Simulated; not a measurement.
# How long does r²SCAN take for HfPb2O4?

The system is a crystal of composition HfPb2O4. A relaxation of cell and atoms at the r²SCAN+rVV10 level (7 atoms, 8×8×8 k mesh) took 2.3 min, on 4 threads of an Arm Neoverse V1.

Starting cell: 7 atoms, space group R-3m, edges of 14.032 Å, angles of 13.7°, 19.32 Å³ per atom. Relaxation of cell and atoms, computed with an electronic-structure code. Further output: fields on a grid. Settings: plane waves to 500 eV with PAW; an 8×8×8 k mesh; no spin polarisation. r²SCAN+rVV10 took 2.3 min on 4 threads of an Arm Neoverse V1. Result: relaxed volume 18.40 Å³/atom, gap 1.74 eV.

Starting cell: 7 atoms, space group P1, edges of 13.937, 13.914 and 13.851 Å, angles of 13.8°, 13.8° and 14°, 19.19 Å³ per atom. Relaxation of cell and atoms, run with an electronic-structure code. Settings: plane waves to 420 eV with PAW; a 6×6×6 k mesh; no spin polarisation. PBEsol took 14 min on 4 threads of an Arm Neoverse V1. Result: relaxed volume 16.56 Å³/atom, gap 1.32 eV.

The r²SCAN+rVV10 run was launched with `dft run input.yaml --threads 4 --pin off --max-ram 4608MiB --backend cpu --events-out ev --progress --plain --runs-dir out`.

Each time is the wall time of a single run on a host shared with other jobs, which makes it rough. The program was a development build of December 2026, and later builds may differ in speed. Gaps are read on the k mesh, which can miss the band edges. Results belong to these settings; their convergence is not shown here.
